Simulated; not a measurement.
# Timings for C2H6BClSi: LDA, CCSD(T) and more

C2H6BClSi has 11 atoms, and is taken here as neutral and with spin multiplicity 1. A run at the CCSD(T)/def2-TZVPP level (261 basis functions) finished in 2.5 min, on 4 threads of an Arm Neoverse V1. Every run below took under five minutes.

Neighbour distances include: C–Cl 1.74 Å, Si–C 1.87 to 2.02 Å, B–Si 2.26 Å, C–C 1.50 Å. Single points, run with an electronic-structure code. Hardware for each run: 4 threads of an Arm Neoverse V1.

| Method | Basis | Energy (hartree) | Correlation energy (hartree) | HOMO–LUMO gap (eV) | Dipole (D) | Wall time | Notes |
| --- | --- | --- | --- | --- | --- | --- | --- |
| LDA | def2-TZVPP (261 functions) | −850.69890 | – | 3.99 | – | 1.6 s |  |
| BLYP-D4 | def2-TZVPP (261 functions) | −854.32822 | – | 3.97 | – | 2.8 s |  |
| B97M-V | def2-TZVPP (261 functions) | −854.19877 | – | 4.38 | – | 12 s |  |
| r²SCAN-D4 | def2-TZVPP (261 functions) | −854.25628 | – | 4.37 | 2.46 | 6.5 s | also forces |
| HSE06-D4 | def2-TZVPP (261 functions) | −853.95608 | – | 5.11 | – | 4.2 s |  |
| PBE0-D4 | def2-TZVPP (261 functions) | −853.97772 | – | 5.88 | – | 3.9 s |  |
| r²SCANh-D4 | def2-TZVPP (261 functions) | −854.24929 | – | 5.06 | – | 7.0 s |  |
| PBE-QIDH | def2-TZVPP (261 functions) | −853.78214 | – | – | – | 7.5 s | 13 frozen orbitals |
| MP2 | def2-QZVPP (491 functions) | −853.18296 | −0.82110 | – | – | 28 s | 13 frozen orbitals |
| RPA@PBE | def2-TZVPP (261 functions) | −853.58094 | −1.30336 | – | – | 6.0 s | 13 frozen orbitals |
| CCSD(T) | def2-TZVPP (261 functions) | −853.19055 | −0.85509 | – | – | 2.5 min | 13 frozen orbitals |

On like hardware and at like settings, PBE-QIDH/def2-TZVPP took about 4.7 times as long as LDA/def2-TZVPP, RPA@PBE/def2-TZVPP about 3.8 times and CCSD(T)/def2-TZVPP about 95 times. No ratio to LDA/def2-TZVPP is drawn for r²SCAN-D4/def2-TZVPP or MP2/def2-QZVPP, since the runs differ in settings.

The CCSD(T)/def2-TZVPP run was launched with `dft run in.yaml --threads 4 --pin off --events-out ev --progress --plain --max-ram 10444MiB`.

Times are wall-clock times, each measured once on a host shared with other jobs, which makes it rough. The program was a development build of December 2026, and later builds may differ in speed. Unless noted, its times include a search for a lower state from other starts. The results hold for the settings shown, and need not be converged.
